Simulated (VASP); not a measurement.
# TiW4Ge2 at 2 levels of theory: results, times and hardware

The system is a crystal of composition TiW4Ge2. A run at the r²SCAN level (7 atoms, 8×8×4 k mesh) took 18 min in VASP, with 1 MPI rank on an AMD EPYC (Zen 5).

Cell: 7 atoms, space group P-4m2, edges of 3.735, 3.735 and 8.623 Å, angles of 90°, 17.19 Å³ per atom. Single points with forces and stress, run with VASP 6.6.1. Settings: an 8×8×4 k mesh; no spin polarisation.

| Method | Basis | Gap (eV) | Pressure (GPa) | Largest force (eV/Å) | Wall time | Hardware | Notes |
| --- | --- | --- | --- | --- | --- | --- | --- |
| PBE | PAW (Ge_d, Ti_sv, W_sv), 520 eV | none | 0.3 | 0.020 | 9.1 min | 1 MPI rank, Intel Xeon 6975P-C (Granite Rapids) |  |
| r²SCAN | PAW (Ge_d, Ti_sv, W_sv), 550 eV | none | −2.9 | 0.131 | 18 min | 1 MPI rank, AMD EPYC (Zen 5) | also fields on a grid |

No ratio is drawn from the two times, since the runs differ in hardware and settings. The time of r²SCAN includes a first step with PBE, which took 5.9 min. A busy host probably lengthened the run of PBE.

Each step of the r²SCAN run was launched with `mpirun -np 1 vasp_std > vasp.out`.

Times are wall-clock times, each measured once on a host shared with other jobs, which makes it rough. Results belong to these settings; their convergence is not shown here.
